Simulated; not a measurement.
# HfTi2Al5 at 2 levels of theory: results, times and hardware

The system is a crystal of composition HfTi2Al5. A relaxation of cell and atoms at the r²SCAN level (16 atoms, 6×6×4 k mesh) finished in 3.0 min, on 2 threads of a virtual AMD Turin (Zen 5). Every run below took under five minutes.

Starting cell: 16 atoms, space group Pmmm, edges of 5.594, 5.594 and 8.413 Å, angles of 90°, 16.46 Å³ per atom. Relaxation of cell and atoms, run with an electronic-structure code. Settings: plane waves to 500 eV with PAW; a 6×6×4 k mesh; no spin polarisation. r²SCAN took 3.0 min on 2 threads of a virtual AMD Turin (Zen 5). Result: relaxed volume 16.52 Å³/atom, no gap.

Starting cell: 16 atoms, space group Pmmm, edges of 5.572, 5.572 and 8.385 Å, angles of 90°, 16.27 Å³ per atom. Relaxation of cell and atoms, run with an electronic-structure code. Settings: plane waves to 420 eV with PAW; a 6×6×4 k mesh; no spin polarisation. PBEsol took 2.5 min on 2 threads of an Intel Xeon Platinum 8259CL (Cascade Lake). Result: relaxed volume 16.33 Å³/atom, no gap.

The r²SCAN run was launched with `dft run input.yaml --threads 2 --pin off --max-ram 5120MiB --backend cpu --events-out ev --progress --plain --runs-dir out`.

Each time is the wall time of a single run on a host shared with other jobs, which makes it rough. The times of the program are those of a development build of December 2026. Results belong to these settings; their convergence is not shown here.
